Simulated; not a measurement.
# How long does PBE0 take for C38H76O19?

C38H76O19 has 133 atoms, and is taken here with a charge of −1 and with spin multiplicity 2. A run at the PBE0-D4/def2-TZVP level (2223 basis functions) needed 52 s, on one NVIDIA H100 GPU and 11 threads of an AMD EPYC 7R13 (Zen 3).

Neighbour distances: C–O 1.40 to 1.41 Å, C–C 1.51 to 1.53 Å, C–H 1.10 to 1.11 Å. Single points, computed with an electronic-structure code. Settings: def2-TZVP (2223 functions); unrestricted; no search from other starts; density fitting. Each run used one NVIDIA H100 GPU and 11 threads of an AMD EPYC 7R13 (Zen 3).
- BLYP-D4 (started from an earlier run): 23 s; energy −2923.03707 hartree
- PBE-D4 (started from an earlier run): 26 s; energy −2920.43740 hartree
- PBE0-D4: 52 s; energy −2920.61858 hartree

No ratio to PBE-D4 is drawn for PBE0-D4, since the runs differ in settings. The highest filled level lies above zero in at least one run, where the extra charge is then held only by the finite basis.

The PBE0-D4 run was launched with `dft run in.yaml --threads 11 --pin off --events-out ev --progress --plain --max-ram 120832MiB --backend cuda --devices 0, --max-vram 75GiB`.

Times are wall-clock times, each measured once on a host shared with other jobs, which makes it rough. The program was a development build of December 2026, and later builds may differ in speed. The results hold for the settings shown, and need not be converged.
